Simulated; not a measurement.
# What PBE and CCSD(T) cost for LiBH3O3

LiBH3O3 has 8 atoms, and is taken here with a charge of +1 and with spin multiplicity 1. A run at the CCSD(T)/def2-TZVPPD level (230 basis functions) took 64 s, on 4 threads of an Arm Neoverse V2. Every run below took under five minutes.

Neighbour distances: B–O 1.33 to 1.39 Å, Li–O 1.91 to 1.95 Å, Li–B 2.40 Å, O–H 0.96 Å. Single points, run with an electronic-structure code. Hardware for each run: 4 threads of an Arm Neoverse V2.

| Method | Basis | Energy (hartree) | Correlation energy (hartree) | HOMO–LUMO gap (eV) | Wall time | Notes |
| --- | --- | --- | --- | --- | --- | --- |
| BLYP-D4 | def2-TZVPPD (230 functions) | −259.92184 | – | – | 1.6 s |  |
| PBE-D4 | def2-TZVPPD (230 functions) | −259.66074 | – | – | 1.4 s |  |
| B97M-V | def2-TZVPPD (230 functions) | −259.93122 | – | – | 5.5 s |  |
| r²SCAN-D4 | def2-TZVPPD (230 functions) | −259.83569 | – | – | 2.4 s |  |
| HF | STO-3G (28 functions) | −255.10321 | – | – | 0.10 s |  |
| B3LYP-D4 | def2-TZVPPD (230 functions) | −259.98177 | – | – | 1.6 s |  |
| HSE06-D4 | def2-TZVPPD (230 functions) | −259.65960 | – | – | 1.8 s |  |
| PBE0-D4 | def2-TZVPPD (230 functions) | −259.67219 | – | 9.81 | 1.6 s |  |
| B2PLYP | def2-TZVPPD (230 functions) | −259.79579 | – | – | 3.3 s | 4 frozen orbitals |
| MP2 | def2-QZVPPD (395 functions) | −259.54063 | −0.90863 | – | 8.5 s | 4 frozen orbitals |
| CCSD(T) | def2-TZVPPD (230 functions) | −259.50756 | −0.88765 | – | 64 s | 4 frozen orbitals |

At the same numerical settings on the same kind of machine, PBE0-D4/def2-TZVPPD took about 1.1 times as long as PBE-D4/def2-TZVPPD, B2PLYP/def2-TZVPPD about 2.2 times and CCSD(T)/def2-TZVPPD about 44 times. No ratio to PBE-D4/def2-TZVPPD is drawn for MP2/def2-QZVPPD, since the runs differ in settings.

The CCSD(T)/def2-TZVPPD run was launched with `dft run in.yaml --threads 4 --pin off --events-out ev --progress --plain --max-ram 9574MiB`.

Each time is the wall time of a single run on a shared host, where other jobs can slow it. The times of the program are those of a development build of December 2026. Unless noted, its times include a search for a lower state from other starts. The results hold for the settings shown, and need not be converged.
